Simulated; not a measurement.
# How long does CCSD(T) take for HS2O?

HS2O has 4 atoms, and is taken here with a charge of −1 and with spin multiplicity 1. A run at the CCSD(T)/def2-TZVPPD level (159 basis functions) needed 19 s, on 2 threads of an AMD EPYC 7R13 (Zen 3).

Neighbour distances: S–S 2.11 Å, S–O 1.53 Å, S–H 1.36 Å. Single points, run with an electronic-structure code. Settings: def2-TZVPPD (159 functions). Hardware for each run: 2 threads of an AMD EPYC 7R13 (Zen 3).

| Method | Energy (hartree) | Correlation energy (hartree) | HOMO–LUMO gap (eV) | Wall time | Notes |
| --- | --- | --- | --- | --- | --- |
| PBE-D4 | −871.89873 | – | – | 1.5 s |  |
| r²SCAN-D4 | −872.21301 | – | – | 3.8 s |  |
| B3LYP-D4 | −872.34332 | – | – | 2.7 s |  |
| PBE0-D4 | −871.94605 | – | 3.15 | 2.3 s |  |
| ωB97M-V | −872.23530 | – | – | 5.5 s |  |
| CCSD(T) | −871.22416 | −0.67031 | – | 19 s | 11 frozen orbitals |

On like hardware and at like settings, r²SCAN-D4 took about 2.5 times as long as PBE-D4, ωB97M-V about 3.7 times and CCSD(T) about 13 times. The highest filled level lies above zero in at least one run, where the extra charge is then held only by the finite basis.

The CCSD(T) run was launched with `dft run in.yaml --threads 2 --pin off --events-out ev --progress --plain --max-ram 4352MiB`.

Times are wall-clock times, each measured once on a shared host, where other jobs can slow it. The program was a development build of December 2026, and later builds may differ in speed. Unless noted, its times include a search for a lower state from other starts. Results belong to these settings; their convergence is not shown here.
